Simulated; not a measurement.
# The cost of calculations on In3Se

The system is a crystal of composition In3Se. A relaxation of cell and atoms at the r²SCAN level (4 atoms, 6×6×4 k mesh) finished in 95 s, on 1 thread of an Arm Neoverse V2. Every run below took under five minutes.

Starting cell: 4 atoms, space group P6/mmm, edges of 4.989, 4.989 and 5.266 Å, angles of 90°, 90° and 120°, 28.38 Å³ per atom. Relaxations of cell and atoms, run with an electronic-structure code. Settings: a 6×6×4 k mesh; no spin polarisation.

| Method | Basis | Relaxed volume (Å³/atom) | Gap (eV) | Wall time | Hardware |
| --- | --- | --- | --- | --- | --- |
| PBE | PAW, 420 eV | 38.06 | none | 32 s | 1 thread, Intel Xeon Platinum 8375C (Ice Lake) |
| r²SCAN | PAW, 500 eV | 37.30 | none | 95 s | 1 thread, Arm Neoverse V2 |

No cost ratio is given, since the runs differ in hardware and settings.

The r²SCAN run was launched with `dft run input.yaml --threads 1 --pin off --max-ram 3072MiB --backend cpu --events-out ev --progress --plain --runs-dir out`.

Each time is the wall time of a single run on a shared host, where other jobs can slow it. The times of the program are those of a development build of December 2026. Results belong to these settings; their convergence is not shown here.
